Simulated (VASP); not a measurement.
# Timings for CaAu3: LDA, r²SCAN and more

The system is a crystal of composition CaAu3. A run at the r²SCAN level (4 atoms, 5×5×5 k mesh) needed 77 s in VASP, with 1 MPI rank on an Intel Xeon. Every run below took under five minutes.

Cell: 4 atoms, space group Fm-3m, edges of 4.853 Å, angles of 60°, 20.21 Å³ per atom. Single points, computed with VASP 6.6.1. Settings: no spin polarisation.
- LDA (plane waves to 500 eV with PAW (Au, Ca_sv); 10×10×10 mesh): 94 s with 1 MPI rank on an Intel Xeon Platinum 8481C (Sapphire Rapids); no gap, pressure −6.9 GPa
- PBEsol (plane waves to 520 eV with PAW (Au, Ca_sv); 10×10×10 mesh): 88 s with 1 MPI rank on an Intel Xeon 6975P-C (Granite Rapids); no gap, pressure −3.8 GPa
- r²SCAN (plane waves to 550 eV with PAW (Au, Ca_sv); 5×5×5 mesh; also fields on a grid): 77 s with 1 MPI rank on an Intel Xeon; no gap, pressure −0.4 GPa

No ratio to LDA is drawn for r²SCAN, since the runs differ in hardware and settings. The time of r²SCAN includes a first step with PBE, which took 19 s. A busy host probably lengthened the run of PBEsol.

Each step of the r²SCAN run was launched with `mpirun -np 1 vasp_std > vasp.out`.

Each time is the wall time of a single run on a host shared with other jobs, which makes it rough. The results hold for the settings shown, and need not be converged.
